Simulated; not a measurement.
# CHBN at 2 levels of theory: results, times and hardware

CHBN (SMILES B=C=[N-]) has 4 atoms, and is taken here with a charge of −1 and with spin multiplicity 3, which need not be its ground state. A run at the CCSD(T)/def2-TZVPPD level (128 basis functions) finished in 7.8 s, on 2 threads of an Arm Neoverse V2. Every run below took under ten seconds.

Neighbour distances: C–N 1.18 Å, B–C 1.47 Å, B–H 1.19 Å. Single points, run with an electronic-structure code. Settings: unrestricted. Each run used 2 threads of an Arm Neoverse V2.
- PBE0 (def2-TZVPD, 120 functions; also forces): 1.4 s; energy −118.14936 hartree
- CCSD(T) (def2-TZVPPD, 128 functions; 3 frozen orbitals): 7.8 s; energy −118.03457 hartree, correlation energy −0.45327 hartree

No cost ratio is given, since the runs differ in settings. The highest filled level lies above zero in at least one run, where the extra charge is then held only by the finite basis. ⟨S²⟩ of the unrestricted determinant reaches 2.18, against 2.00 for a pure spin state.

The CCSD(T)/def2-TZVPPD run was launched with `dft run input.yaml --threads 2 --pin off --max-ram 4350MiB --events-out events.jsonl --progress --plain --runs-dir runs`.

Times are wall-clock times, each measured once on a shared host, where other jobs can slow it. The times of the program are those of a development build of December 2026. Unless noted, its times include a search for a lower state from other starts. The results hold for the settings shown, and need not be converged.
